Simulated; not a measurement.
# C2H3NS: results and run times by method

C2H3NS (SMILES SC1C=N1) has 7 atoms, and is taken here as neutral and with spin multiplicity 1. A run at the CCSD(T)/def2-TZVPP level (177 basis functions) needed 36 s, on 2 threads of an Arm Neoverse V1.

Neighbour distances include: C–S 1.78 Å, C–N 1.25 to 1.52 Å, C–C 1.44 Å, S–H 1.34 Å. Single points, run with an electronic-structure code. Each one ran with 2 threads of an Arm Neoverse V1.

| Method | Basis | Energy (hartree) | Correlation energy (hartree) | HOMO–LUMO gap (eV) | Dipole (D) | Wall time | Notes |
| --- | --- | --- | --- | --- | --- | --- | --- |
| LDA | def2-TZVPP (177 functions) | −528.40632 | – | 3.63 | – | 1.0 s |  |
| revPBE-D4 | def2-TZVPP (177 functions) | −530.85219 | – | 3.80 | – | 1.6 s |  |
| B97M-V | def2-TZVPP (177 functions) | −530.83003 | – | 4.43 | – | 8.0 s |  |
| r²SCAN-D4 | def2-TZVPP (177 functions) | −530.83403 | – | 4.23 | 1.73 | 4.3 s | also forces |
| HSE06-D4 | def2-TZVPP (177 functions) | −530.63149 | – | 5.35 | – | 2.7 s |  |
| LC-ωPBE | def2-TZVPP (177 functions) | −530.73094 | – | 11.41 | – | 2.1 s |  |
| PBE0-D4 | def2-TZVPP (177 functions) | −530.64630 | – | 6.15 | – | 2.3 s |  |
| B2PLYP | def2-TZVPP (177 functions) | −530.69933 | – | – | – | 4.2 s | 8 frozen orbitals |
| MP2 | def2-QZVPP (331 functions) | −530.19235 | −0.74080 | – | – | 14 s | 8 frozen orbitals |
| RPA@PBE | def2-TZVPP (177 functions) | −530.50250 | −1.10942 | – | – | 3.7 s | 8 frozen orbitals |
| CCSD(T) | def2-TZVPP (177 functions) | −530.18814 | −0.75383 | – | – | 36 s | 8 frozen orbitals |

On like hardware and at like settings, B2PLYP/def2-TZVPP took about 4.2 times as long as LDA/def2-TZVPP, RPA@PBE/def2-TZVPP about 3.7 times and CCSD(T)/def2-TZVPP about 36 times. No ratio to LDA/def2-TZVPP is drawn for r²SCAN-D4/def2-TZVPP or MP2/def2-QZVPP, since the runs differ in settings.

The CCSD(T)/def2-TZVPP run was launched with `dft run in.yaml --threads 2 --pin off --events-out ev --progress --plain --max-ram 4352MiB`.

Times are wall-clock times, each measured once on a host shared with other jobs, which makes it rough. The program was a development build of December 2026, and later builds may differ in speed. Unless noted, its times include a search for a lower state from other starts. The results hold for the settings shown, and need not be converged.
